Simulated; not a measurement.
LaRhO3 at 4 levels of theory: results, times and hardware

The system is a crystal of composition LaRhO3. A run at the HSE06 level (20 atoms, 4×2×4 k mesh) needed 3.0 min, on one NVIDIA H100 GPU and 2 threads of an AMD EPYC 7R13 (Zen 3). Every run below took under five minutes.

Cell: 20 atoms, space group Pnma, edges of 5.750, 7.903 and 5.518 Å, angles of 90°, 12.54 Å³ per atom. Single points with forces, stress and bands on a path, run with an electronic-structure code. Settings: no spin polarisation. Hardware for each run: one NVIDIA H100 GPU and 2 threads of an AMD EPYC 7R13 (Zen 3).

Method  Basis        k mesh  Gap (eV)  Pressure (GPa)  Largest force (eV/Å)  Wall time  Notes
PBE     PAW, 420 eV  4×4×6   0.57      3.3             0.147                 14 s       also fields on a grid
r²SCAN  PAW, 500 eV  4×4×6   0.84      0.0             0.002                 8.2 s      also fields on a grid
HSE06   PAW, 420 eV  4×2×4   2.13      −2.9            0.079                 3.0 min
PBE0    PAW, 420 eV  4×2×4   2.90      −2.7            0.076                 3.2 min

No ratio to PBE is drawn for r²SCAN, HSE06 or PBE0, since the runs differ in settings.

Starting cell: 20 atoms, space group Pnma, edges of 5.848, 7.928 and 5.514 Å, angles of 90°, 12.78 Å³ per atom. Relaxation of cell and atoms, run with an electronic-structure code. Settings: plane waves to 500 eV with PAW; a 4×4×4 k mesh; no spin polarisation. r²SCAN took 36 s on one NVIDIA H100 GPU and 2 threads of an AMD EPYC 7R13 (Zen 3). Result: relaxed volume 12.54 Å³/atom, gap 0.84 eV.

Times are wall-clock times, each measured once on a host shared with other jobs, which makes it rough. Other jobs may have used the GPU too. The times of the program are those of a development build of December 2026. Gaps are read on the k mesh, which can miss the band edges. The results hold for the settings shown, and need not be converged.
